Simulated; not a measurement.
# CH5BrSi: results and run times by method

CH5BrSi (SMILES [H][Br+2]([H])[CH-][SiH2-]) has 8 atoms, and is taken here as neutral and with spin multiplicity 1. A run at the r²SCAN-D4/def2-SVP level (89 basis functions) finished in 2.5 s, on 2 threads of an Intel Xeon at 2.5 GHz (Skylake/Cascade Lake). Every run below took under ten seconds.

Neighbour distances include: C–Br 2.04 Å, Si–C 1.75 Å, Br–H 1.43 to 1.88 Å, Si–H 1.46 Å. Single points, computed with an electronic-structure code. Each run used 2 threads of an Intel Xeon at 2.5 GHz (Skylake/Cascade Lake).

| Method | Basis | Energy (hartree) | Wall time | Notes |
| --- | --- | --- | --- | --- |
| r²SCAN-D4 | def2-SVP (89 functions) | −2904.02869 | 2.5 s | no search from other starts |
| HF | STO-3G (37 functions) | −2870.10559 | 0.48 s |  |

No ratio is drawn from the two times, since the runs differ in settings.

The r²SCAN-D4/def2-SVP run was launched with `dft run input.yaml --threads 2 --pin off --max-ram 4350MiB --events-out events.jsonl --progress --plain --runs-dir runs`.

Each time is the wall time of a single run on a host shared with other jobs, which makes it rough. The program was a development build of December 2026, and later builds may differ in speed. Unless noted, its times include a search for a lower state from other starts. Results belong to these settings; their convergence is not shown here.
